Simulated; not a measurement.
# C6H5NO at 3 levels of theory: results, times and hardware

C6H5NO (SMILES N#CCC1=C(O)C=C1) has 13 atoms, and is taken here as neutral and with spin multiplicity 1. A run at the CCSD(T)/def2-SVP level (137 basis functions) took 49 s, on 2 threads of an Arm Neoverse V2. Every run below took under a minute.

Neighbour distances include: C–O 1.32 Å, C–N 1.16 Å, C–C 1.34 to 1.57 Å, O–H 0.97 Å. Single points, computed with an electronic-structure code. Each run used 2 threads of an Arm Neoverse V2.

| Method | Basis | Energy (hartree) | Correlation energy (hartree) | Wall time | Notes |
| --- | --- | --- | --- | --- | --- |
| MP2 | def2-TZVPP (318 functions) | −360.77785 | −1.36024 | 15 s | 8 frozen orbitals |
| CCSD(T) | def2-SVP (137 functions) | −360.21127 | −1.20602 | 49 s | 8 frozen orbitals |

No ratio is drawn from the two times, since the runs differ in settings.

Another geometry was used too. Neighbour distances include: C–O 1.33 Å, C–N 1.14 Å, C–C 1.33 to 1.55 Å, O–H 0.97 Å. Single point, run with an electronic-structure code. Settings: def2-SVP (137 functions); no search from other starts. r²SCAN-D4 took 2.8 s on 2 threads of an Arm Neoverse V2. Result: energy −360.99069 hartree, HOMO–LUMO gap 2.07 eV.

The CCSD(T)/def2-SVP run was launched with `dft run input.yaml --threads 2 --pin off --max-ram 5220MiB --events-out events.jsonl --progress --plain --runs-dir runs`.

Each time is the wall time of a single run on a host shared with other jobs, which makes it rough. The times of the program are those of a development build of December 2026. Unless noted, its times include a search for a lower state from other starts. The results hold for the settings shown, and need not be converged.
